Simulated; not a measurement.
LaAg2: results and run times by method

The system is a periodic cell of composition LaAg2. A relaxation of cell and atoms at the r²SCAN level (6 atoms, 8×8×10 k mesh) took 8.2 min, on 4 threads of an Intel Xeon at 2.5 GHz (Skylake/Cascade Lake).

Starting cell: 6 atoms, edges of 6.017, 6.017 and 4.838 Å, angles of 113.6°, 113.6° and 75.8°, 24.39 Å³ per atom. Relaxations of cell and atoms, computed with an electronic-structure code. Settings: an 8×8×10 k mesh; no spin polarisation.

Method  Basis        Relaxed volume (Å³/atom)  Gap (eV)  Wall time  Hardware
PBE     PAW, 420 eV  24.81                     none      98 s       4 threads, Arm Neoverse V2
r²SCAN  PAW, 500 eV  24.34                     none      8.2 min    4 threads, Intel Xeon at 2.5 GHz (Skylake/Cascade Lake)

No cost ratio is given, since the runs differ in hardware and settings.

The r²SCAN run was launched with:
    dft run input.yaml --threads 4 --pin off --max-ram 8192MiB --backend cpu --events-out ev --progress --plain --runs-dir out

Times are wall-clock times, each measured once on a host shared with other jobs, which makes it rough. The times of the program are those of a development build of December 2026. The results hold for the settings shown, and need not be converged.
